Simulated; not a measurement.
# The cost of calculations on CH3NO4Ti

CH3NO4Ti has 10 atoms, and is taken here as neutral and with spin multiplicity 1. A run at the r²SCAN-D4/def2-SVP level (130 basis functions) finished in 3.9 s, on 2 threads of an Intel Xeon Platinum 8488C (Sapphire Rapids). Every run below took under ten seconds.

Neighbour distances include: Ti–O 1.69 Å, Ti–N 1.86 Å, Ti–C 1.99 Å, N–O 1.43 Å. Single points, computed with an electronic-structure code. Each run used 2 threads of an Intel Xeon Platinum 8488C (Sapphire Rapids).
- r²SCAN-D4 (def2-SVP, 130 functions; no search from other starts): 3.9 s; energy −1244.45080 hartree, HOMO–LUMO gap 1.83 eV
- HF (STO-3G, 51 functions): 0.46 s; energy −1228.18234 hartree

No cost ratio is given, since the runs differ in settings.

The r²SCAN-D4/def2-SVP run was launched with `dft run input.yaml --threads 2 --pin off --max-ram 6090MiB --events-out events.jsonl --progress --plain --runs-dir runs`.

Each time is the wall time of a single run on a shared host, where other jobs can slow it. The program was a development build of December 2026, and later builds may differ in speed. Unless noted, its times include a search for a lower state from other starts. Results belong to these settings; their convergence is not shown here.
